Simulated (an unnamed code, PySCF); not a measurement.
# How long does full CI take for AlH2Br?

AlH2Br has 4 atoms, and is taken here with a charge of +1 and with spin multiplicity 2. A run at the full CI/STO-3G level (29 basis functions) took 39 s in the unnamed code, on 1 thread of an Arm Neoverse V1.

Neighbour distances: Al–Br 2.26 Å, Al–H 1.58 Å. Single points, run with the unnamed code. Settings: STO-3G (29 functions); unrestricted. Hardware for each run: 1 thread of an Arm Neoverse V1.

| Method | Energy (hartree) | Correlation energy (hartree) | Wall time | Notes |
| --- | --- | --- | --- | --- |
| PBE | −2785.87896 | – | 2.7 s |  |
| SVWN5 | −2781.60666 | – | 1.5 s |  |
| r²SCAN | −2786.52933 | – | 7.5 s |  |
| HF | −2784.64070 | – | 0.48 s |  |
| B3LYP | −2786.46307 | – | 2.8 s |  |
| HSE06 | −2786.12686 | – | 3.0 s |  |
| ωB97M-V | −2786.57665 | – | 35 s |  |
| B2PLYP | −2786.01212 | – | 4.2 s | 14 frozen orbitals |
| MP2 | −2784.67376 | −0.03306 | 0.78 s | 14 frozen orbitals |
| RPA@PBE | −2784.72984 | −0.12955 | 4.2 s | 14 frozen orbitals |
| CCSD(T) | −2784.69222 | −0.05152 | 1.0 s | 14 frozen orbitals |
| CCSDT | −2784.69269 | −0.05199 | 2.4 s | 14 frozen orbitals |
| CCSDT(Q) | −2784.69271 | −0.05201 | 3.3 s | 14 frozen orbitals |
| full CI | −2784.69272 | – | 39 s | 14 frozen orbitals |

No ratio to PBE is drawn for the higher levels, because of different settings or searches for a lower state. CCSDT(Q) lies 0.49 millihartree below CCSD(T).

The geometry is the same as above. Single points, computed with PySCF 2.14.0. Settings: STO-6G (29 functions); unrestricted. Hardware for each run: 1 thread of an Arm Neoverse V1.

| Method | Energy (hartree) | Notes |
| --- | --- | --- |
| PBE | −2802.90303 |  |
| r²SCAN | −2803.55902 |  |
| B3LYP | −2803.47607 |  |
| B2PLYP | −2802.99833 | 14 frozen orbitals |

The full CI/STO-3G run was launched with `dft run run.yaml --threads 1 --pin off --max-ram 2610MiB --events-out events.jsonl --progress --plain --runs-dir runs`.

Each time is the wall time of a single run on a host shared with other jobs, which makes it rough. The times of the unnamed code are those of a development build of December 2026. Unless noted, its times include a search for a lower state from other starts. Results belong to these settings; their convergence is not shown here.
